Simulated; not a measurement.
# What BLYP and CCSD(T) cost for C3H8O2

C3H8O2 (SMILES OCCCO) has 13 atoms, and is taken here as neutral and with spin multiplicity 3, which need not be its ground state. A run at the CCSD(T)/def2-SVP level (110 basis functions) took 6.3 min, on 1 thread of an Arm Neoverse V1.

Neighbour distances: C–O 1.41 Å, C–C 1.52 Å, O–H 0.96 Å, C–H 1.09 to 1.10 Å. Single points, run with an electronic-structure code. Settings: def2-SVP (110 functions); unrestricted. Each one ran with 1 thread of an Arm Neoverse V1.

| Method | Energy (hartree) | Correlation energy (hartree) | Wall time | Notes |
| --- | --- | --- | --- | --- |
| BLYP | −269.01373 | – | 47 s |  |
| SVWN5 | −266.92775 | – | 22 s |  |
| r²SCAN | −268.95330 | – | 70 s |  |
| HF | −267.51539 | – | 17 s |  |
| B3LYP | −269.10192 | – | 57 s |  |
| PBE0 | −268.79537 | – | 32 s |  |
| ωB97M-V | −268.96094 | – | 2.8 min |  |
| B2PLYP | −268.80958 | – | 27 s | 5 frozen orbitals |
| MP2 | −268.27857 | −0.76318 | 17 s | 5 frozen orbitals |
| RPA@PBE | −268.74101 | −1.36809 | 88 s | 5 frozen orbitals |
| CCSD(T) | −268.36336 | −0.84797 | 6.3 min | 5 frozen orbitals |

No ratio to BLYP is drawn for the higher levels, because of different settings or searches for a lower state. MP2 gives 90 % of the correlation energy of CCSD(T).

The CCSD(T) run was launched with `dft run molecule.yaml --threads 1 --pin off --max-ram 3480MiB --events-out events.jsonl --progress --plain --runs-dir runs`.

Times are wall-clock times, each measured once on a host shared with other jobs, which makes it rough. The program was a development build of December 2026, and later builds may differ in speed. Unless noted, its times include a search for a lower state from other starts. The results hold for the settings shown, and need not be converged.
